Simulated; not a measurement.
How long does r²SCAN take for SnNH5S?

SnNH5S (SMILES [NH2][SnH-][SH2+]) has 8 atoms, and is taken here as neutral and with spin multiplicity 1. A run at the r²SCAN-D4/def2-SVP level (83 basis functions) needed 1.5 s, on 2 threads of an Arm Neoverse V1.

Neighbour distances include: Sn–S 2.93 Å, Sn–N 2.08 Å, Sn–H 1.85 Å, S–H 1.32 Å. Single points, run with an electronic-structure code. Each one ran with 2 threads of an Arm Neoverse V1.

Method     Basis                    Energy (hartree)  Wall time  Notes
r²SCAN-D4  def2-SVP (83 functions)  −670.08960        1.5 s      no search from other starts; core potential
HF         STO-3G (46 functions)    −6413.06122       0.36 s

No cost ratio is given, since the runs differ in settings.

The r²SCAN-D4/def2-SVP run was launched with:
    dft run input.yaml --threads 2 --pin off --max-ram 4350MiB --events-out events.jsonl --progress --plain --runs-dir runs

Times are wall-clock times, each measured once on a shared host, where other jobs can slow it. The times of the program are those of a development build of December 2026. Unless noted, its times include a search for a lower state from other starts. The results hold for the settings shown, and need not be converged.
